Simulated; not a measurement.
# How long does r²SCAN take for TiWRe2?

The system is a crystal of composition TiWRe2. A relaxation of cell and atoms at the r²SCAN level (4 atoms, 14×14×14 k mesh) needed 2.1 min, on 1 thread of an Arm Neoverse V1. Every run below took under five minutes.

Starting cell: 4 atoms, space group Fm-3m, edges of 4.415 Å, angles of 60°, 15.21 Å³ per atom. Relaxations of cell and atoms, computed with an electronic-structure code. Settings: a 14×14×14 k mesh; no spin polarisation. Each run used 1 thread of an Arm Neoverse V1.

| Method | Basis | Relaxed volume (Å³/atom) | Gap (eV) | Wall time |
| --- | --- | --- | --- | --- |
| PBE | PAW, 420 eV | 15.34 | none | 48 s |
| r²SCAN | PAW, 500 eV | 15.13 | none | 2.1 min |

No ratio is drawn from the two times, since the runs differ in settings.

The r²SCAN run was launched with `dft run input.yaml --threads 1 --pin off --max-ram 2560MiB --backend cpu --events-out ev --progress --plain --runs-dir out`.

Times are wall-clock times, each measured once on a host shared with other jobs, which makes it rough. The program was a development build of December 2026, and later builds may differ in speed. The results hold for the settings shown, and need not be converged.
